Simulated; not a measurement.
# The cost of calculations on BGeSi3H11

BGeSi3H11 (SMILES B[Si]([SiH3])([SiH3])[GeH3]) has 16 atoms, and is taken here as neutral and with spin multiplicity 1. A run at the CCSD(T)/def2-SVP level (155 basis functions) finished in 78 s, on 2 threads of an Intel Xeon at 2.5 GHz (Skylake/Cascade Lake). Every run below took under five minutes.

Neighbour distances include: Ge–Si 2.41 Å, Si–Si 2.36 to 2.38 Å, B–Si 2.01 Å, Ge–H 1.54 to 1.55 Å. Single points, computed with an electronic-structure code. Hardware for each run: 2 threads of an Intel Xeon at 2.5 GHz (Skylake/Cascade Lake).
- MP2 (def2-TZVPP, 359 functions; 25 frozen orbitals): 47 s; energy −2974.00242 hartree, correlation energy −0.74640 hartree
- CCSD(T) (def2-SVP, 155 functions; 25 frozen orbitals): 78 s; energy −2973.39265 hartree, correlation energy −0.73288 hartree

No ratio is drawn from the two times, since the runs differ in settings.

Another geometry was used too. Neighbour distances include: Ge–Si 2.39 Å, Si–Si 2.35 Å, B–Si 1.94 Å, Ge–H 1.51 Å. Single point, computed with an electronic-structure code. Settings: def2-SVP (155 functions); no search from other starts. r²SCAN-D4 took 7.2 s on 2 threads of an Intel Xeon at 2.5 GHz (Skylake/Cascade Lake). Result: energy −2976.23520 hartree, HOMO–LUMO gap 3.75 eV.

The CCSD(T)/def2-SVP run was launched with `dft run input.yaml --threads 2 --pin off --max-ram 5220MiB --events-out events.jsonl --progress --plain --runs-dir runs`.

Times are wall-clock times, each measured once on a host shared with other jobs, which makes it rough. The program was a development build of December 2026, and later builds may differ in speed. Unless noted, its times include a search for a lower state from other starts. Results belong to these settings; their convergence is not shown here.
